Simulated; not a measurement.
# Timings for Mg3N2: PBE, CCSD(T) and more

Mg3N2 has 5 atoms, and is taken here with a charge of −1 and with spin multiplicity 2. A run at the CCSD(T)/def2-SVPD level (103 basis functions) finished in 67 s, on 4 threads of an Arm Neoverse V1, building on an earlier run. Every run below took under five minutes.

Neighbour distances: Mg–N 2.61 to 2.62 Å, N–N 1.17 Å. No bond of normal length joins Mg2N2 and Mg, which come within 2.76 Å. Single points, computed with an electronic-structure code. Settings: unrestricted; no search from other starts; started from an earlier run. Hardware for each run: 4 threads of an Arm Neoverse V1.

| Method | Basis | Energy (hartree) | Correlation energy (hartree) | Wall time | Notes |
| --- | --- | --- | --- | --- | --- |
| LDA | def2-TZVPD (179 functions) | −706.08800 | – | 2.0 s |  |
| PBE-D4 | def2-TZVPD (179 functions) | −709.31909 | – | 4.3 s | also forces |
| B97M-V | def2-TZVPD (179 functions) | −709.63613 | – | 18 s |  |
| r²SCAN-D4 | def2-TZVPD (179 functions) | −709.64003 | – | 11 s |  |
| HF | def2-TZVPD (179 functions) | −707.77370 | – | 12 s |  |
| HSE06-D4 | def2-TZVPD (179 functions) | −709.33589 | – | 8.0 s |  |
| LC-ωPBE | def2-TZVPD (179 functions) | −709.45669 | – | 12 s |  |
| PBE0-D4 | def2-TZVPD (179 functions) | −709.35750 | – | 6.5 s |  |
| MP2 | def2-TZVPD (179 functions) | −708.72879 | −0.95507 | 18 s | 5 frozen orbitals |
| RPA@PBE | def2-TZVPD (179 functions) | −709.24694 | −1.52435 | 7.5 s | 5 frozen orbitals |
| CCSD(T) | def2-SVPD (103 functions) | −707.92226 | −0.48706 | 67 s | 5 frozen orbitals |

No ratio to PBE-D4/def2-TZVPD is drawn for the higher levels, since the runs differ in settings. The highest filled level lies above zero in at least one run, where the extra charge is then held only by the finite basis. ⟨S²⟩ of the unrestricted determinant reaches 1.18, against 0.75 for a pure spin state.

The CCSD(T)/def2-SVPD run was launched with `dft run in.yaml --threads 4 --pin off --events-out ev --progress --plain --max-ram 3916MiB`.

Times are wall-clock times, each measured once on a host shared with other jobs, which makes it rough. The program was a development build of December 2026, and later builds may differ in speed. Results belong to these settings; their convergence is not shown here.
